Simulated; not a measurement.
# What HF and r²SCAN cost for C5H7NSSi

C5H7NSSi (SMILES C=Cc1sncc1[SiH3]) has 15 atoms, and is taken here as neutral and with spin multiplicity 1. A run at the r²SCAN-D4/def2-SVP level (155 basis functions) took 2.5 s, on 4 threads of an Arm Neoverse V1.

Neighbour distances include: N–S 1.63 Å, C–S 1.74 Å, Si–C 1.88 Å, C–N 1.31 Å. Single points, computed with an electronic-structure code. Each one ran with 4 threads of an Arm Neoverse V1.

| Method | Basis | Energy (hartree) | Wall time | Notes |
| --- | --- | --- | --- | --- |
| r²SCAN-D4 | def2-SVP (155 functions) | −936.54378 | 2.5 s | no search from other starts |
| HF | STO-3G (55 functions) | −923.56360 | 0.26 s |  |

No cost ratio is given, since the runs differ in settings.

The r²SCAN-D4/def2-SVP run was launched with `dft run input.yaml --threads 4 --pin off --max-ram 7830MiB --events-out events.jsonl --progress --plain --runs-dir runs`.

Each time is the wall time of a single run on a shared host, where other jobs can slow it. The times of the program are those of a development build of December 2026. Unless noted, its times include a search for a lower state from other starts. The results hold for the settings shown, and need not be converged.
